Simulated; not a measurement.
# What PBE and CCSD(T) cost for CHS

CHS has 3 atoms, and is taken here with a charge of +1 and with spin multiplicity 3, which need not be its ground state. A run at the CCSD(T)/def2-QZVPP level (151 basis functions) took 26 s, on 2 threads of an Intel Xeon Platinum 8259CL (Cascade Lake). Every run below took under a minute.

Neighbour distances: C–S 1.63 Å, C–H 1.10 Å. Single points, run with an electronic-structure code. Settings: unrestricted. Hardware for each run: 2 threads of an Intel Xeon Platinum 8259CL (Cascade Lake).

| Method | Basis | Energy (hartree) | Correlation energy (hartree) | Wall time | Notes |
| --- | --- | --- | --- | --- | --- |
| LDA | def2-TZVPP | −434.66767 | – | 1.0 s |  |
| PBE-D4 | def2-TZVPP | −436.20277 | – | 1.6 s |  |
| r²SCAN-D4 | def2-TZVPP | −436.37576 | – | 1.9 s |  |
| B3LYP-D4 | def2-TZVPP | −436.44308 | – | 1.5 s |  |
| PBE0-D4 | def2-SVP (37 functions) | −436.05070 | – | 0.82 s |  |
| ωB97M-V | def2-TZVPP | −436.38092 | – | 5.6 s |  |
| B2PLYP | def2-TZVPP | −436.26360 | – | 2.9 s | 6 frozen orbitals |
| CCSD(T) | def2-TZVPP | −435.86775 | −0.29189 | 4.9 s | 6 frozen orbitals |
| CCSD(T) | def2-QZVPP (151 functions) | −435.89795 | −0.30923 | 26 s | 6 frozen orbitals |

No ratio to PBE-D4/def2-TZVPP is drawn for the higher levels, because of different settings or searches for a lower state. ⟨S²⟩ of the unrestricted determinant reaches 2.18, against 2.00 for a pure spin state. The T1 diagnostic reaches 0.048, so coupled cluster is less dependable here than usual.

The CCSD(T)/def2-QZVPP run was launched with `dft run input.yaml --threads 2 --pin off --max-ram 5120MiB --backend cpu --events-out ev --progress --plain --runs-dir out`.

Each time is the wall time of a single run on a host shared with other jobs, which makes it rough. The times of the program are those of a development build of December 2026. Unless noted, its times include a search for a lower state from other starts. Results belong to these settings; their convergence is not shown here.
